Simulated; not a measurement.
How long does PBE0 take for AuPF4?

AuPF4 (SMILES [F][Au-][P+](F)(F)F) has 6 atoms, and is taken here as neutral and with spin multiplicity 3, which need not be its ground state. A run at the PBE0/def2-TZVPD level (246 basis functions) needed 2.5 min, on 2 threads of an Arm Neoverse V2.

Neighbour distances: Au–P 2.15 Å, Au–F 1.93 Å, P–F 1.57 Å. Single point, computed with an electronic-structure code. Settings: def2-TZVPD (246 functions); unrestricted; core potential. PBE0 took 2.5 min on 2 threads of an Arm Neoverse V2. Result: energy −876.11717 hartree.

Another geometry was used too. Neighbour distances: Au–P 2.33 Å, Au–F 1.99 Å, P–F 1.58 to 1.73 Å. Single point, computed with an electronic-structure code. Settings: def2-SVP (106 functions); unrestricted; no search from other starts; core potential. r²SCAN-D4 took 5.7 s on 2 threads of an Arm Neoverse V2. Result: energy −875.88380 hartree.

The PBE0/def2-TZVPD run was launched with:
    dft run input.yaml --threads 2 --pin off --max-ram 5220MiB --events-out events.jsonl --progress --plain --runs-dir runs

Times are wall-clock times, each measured once on a shared host, where other jobs can slow it. The program was a development build of December 2026, and later builds may differ in speed. Unless noted, its times include a search for a lower state from other starts. Results belong to these settings; their convergence is not shown here.
